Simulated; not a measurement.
# BGeHSF: results and run times by method

BGeHSF (SMILES F[BH-]1[S+]=[Ge]1) has 5 atoms, and is taken here as neutral and with spin multiplicity 2. A run at the r²SCAN-D4/def2-SVP level (83 basis functions) needed 2.3 s, on 1 thread of an Intel Xeon 6975P-C (Granite Rapids). Every run below took under ten seconds.

Neighbour distances include: Ge–S 2.16 Å, B–Ge 2.33 Å, B–S 1.86 Å, B–F 1.35 Å. Single points, run with an electronic-structure code. Settings: unrestricted. Each one ran with 1 thread of an Intel Xeon 6975P-C (Granite Rapids).
- r²SCAN-D4 (def2-SVP, 83 functions; no search from other starts): 2.3 s; energy −2599.97998 hartree
- HF (STO-3G, 38 functions): 0.54 s; energy −2567.95034 hartree

No cost ratio is given, since the runs differ in settings.

The r²SCAN-D4/def2-SVP run was launched with `dft run input.yaml --threads 1 --pin off --max-ram 2610MiB --events-out events.jsonl --progress --plain --runs-dir runs`.

Each time is the wall time of a single run on a shared host, where other jobs can slow it. The times of the program are those of a development build of December 2026. Unless noted, its times include a search for a lower state from other starts. Results belong to these settings; their convergence is not shown here.
